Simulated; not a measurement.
# How long does CCSD(T) take for C4H10S2?

C4H10S2 has 16 atoms, and is taken here with a charge of +1 and with spin multiplicity 2. A run at the CCSD(T)/def2-TZVPP level (348 basis functions) finished in 92 s, on one NVIDIA H100 GPU and 2 threads of an AMD EPYC 7R13 (Zen 3). Every run below took under five minutes.

Neighbour distances: S–S 2.03 Å, C–S 1.82 Å, C–C 1.51 Å, C–H 1.09 Å. Single points, computed with an electronic-structure code. Settings: unrestricted. Hardware for each run: one NVIDIA H100 GPU and 2 threads of an AMD EPYC 7R13 (Zen 3).

| Method | Basis | Energy (hartree) | Correlation energy (hartree) | Wall time | Notes |
| --- | --- | --- | --- | --- | --- |
| PBE-D4 | def2-TZVPP (348 functions) | −954.06906 | – | 18 s |  |
| r²SCAN-D4 | def2-TZVPP (348 functions) | −954.46746 | – | 20 s |  |
| B3LYP-D4 | def2-TZVPP (348 functions) | −954.67893 | – | 16 s |  |
| PBE0-D4 | def2-TZVPP (348 functions) | −954.15270 | – | 16 s |  |
| ωB97M-V | def2-TZVPP (348 functions) | −954.46909 | – | 13 s |  |
| B2PLYP | def2-TZVPP (348 functions) | −954.19967 | – | 11 s | 14 frozen orbitals |
| MP2 | def2-QZVPP (668 functions) | −953.28318 | −1.09339 | 14 s | 14 frozen orbitals |
| CCSD(T) | def2-TZVPP (348 functions) | −953.30847 | −1.14901 | 92 s | 14 frozen orbitals |

No ratio to PBE-D4/def2-TZVPP is drawn for the higher levels, because of different settings or searches for a lower state.

The CCSD(T)/def2-TZVPP run was launched with `dft run in.yaml --threads 2 --pin off --events-out ev --progress --plain --max-ram 22528MiB --backend cuda --devices 0, --max-vram 18GiB`.

Each time is the wall time of a single run on a shared host, where other jobs can slow it. Other jobs may have used the GPU too. The program was a development build of December 2026, and later builds may differ in speed. Unless noted, its times include a search for a lower state from other starts. Results belong to these settings; their convergence is not shown here.
